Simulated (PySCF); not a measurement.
# What r²SCAN and B3LYP cost for C4H7NO

C4H7NO has 13 atoms, and is taken here with a charge of +1 and with spin multiplicity 2. A run at the B3LYP/6-31G* level (98 basis functions) finished in 2.1 min in PySCF, on 1 thread of an Arm Neoverse V1. Every run below took under ten minutes.

Neighbour distances include: C–O 1.21 Å, C–N 1.36 Å, C–C 1.33 to 1.50 Å, N–H 1.00 to 1.01 Å. Single points, run with PySCF 2.14.0. Settings: unrestricted. Each one ran with 1 thread of an Arm Neoverse V1.

| Method | Basis | Energy (hartree) | Wall time |
| --- | --- | --- | --- |
| M06-L | 6-31G* (98 functions) | −286.22974 | 6.6 min |
| r²SCAN | 6-31G* (98 functions) | −286.09913 | 4.3 min |
| HF | 3-21G (68 functions) | −282.97260 | 6.6 s |
| B3LYP | 6-31G* (98 functions) | −286.25715 | 2.1 min |
| CAM-B3LYP | 6-31G* (98 functions) | −286.09644 | 5.0 min |
| PBE0 | 6-31G* (98 functions) | −285.91587 | 2.5 min |

On like hardware and at like settings, PBE0/6-31G* took about 0.38 times as long as M06-L/6-31G*. A ratio under one can come from fewer iterations or a quieter host.

The B3LYP/6-31G* run was launched with `OMP_NUM_THREADS=1 python input.py`.

Each time is the wall time of a single run on a shared host, where other jobs can slow it. Results belong to these settings; their convergence is not shown here.
